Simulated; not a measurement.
# What r²SCAN and CCSD(T) cost for GaSiNH3

GaSiNH3 has 6 atoms, and is taken here as neutral and with spin multiplicity 2. A run at the CCSD(T)/def2-SVP level (79 basis functions) finished in 31 s, on 1 thread of an AMD EPYC (Zen 3). Every run below took under a minute.

Neighbour distances include: Ga–Si 2.66 Å, Ga–N 2.40 Å, Si–N 1.88 Å, Si–H 1.56 Å. Single points, run with an electronic-structure code. Settings: unrestricted. Each run used 1 thread of an AMD EPYC (Zen 3).
- PBE0 (def2-TZVPD, 161 functions; also forces): 28 s; energy −2270.47078 hartree, dipole 2.60 D
- MP2 (def2-TZVPP, 163 functions; 15 frozen orbitals): 28 s; energy −2268.90912 hartree, correlation energy −0.52380 hartree
- CCSD(T) (def2-SVP, 79 functions; 15 frozen orbitals): 31 s; energy −2268.46073 hartree, correlation energy −0.49371 hartree

No ratio to PBE0/def2-TZVPD is drawn for MP2/def2-TZVPP or CCSD(T)/def2-SVP, since the runs differ in settings.

Another geometry was used too. Neighbour distances include: Ga–Si 2.47 Å, Ga–N 2.24 Å, Si–N 1.92 Å, Si–H 1.50 Å. Single point, computed with an electronic-structure code. Settings: def2-SVP (79 functions); unrestricted; no search from other starts. r²SCAN-D4 took 9.0 s on 1 thread of an AMD EPYC (Zen 3). Result: energy −2270.42204 hartree.

The CCSD(T)/def2-SVP run was launched with `dft run input.yaml --threads 1 --pin off --max-ram 2610MiB --events-out events.jsonl --progress --plain --runs-dir runs`.

Times are wall-clock times, each measured once on a host shared with other jobs, which makes it rough. The program was a development build of December 2026, and later builds may differ in speed. Unless noted, its times include a search for a lower state from other starts. Results belong to these settings; their convergence is not shown here.
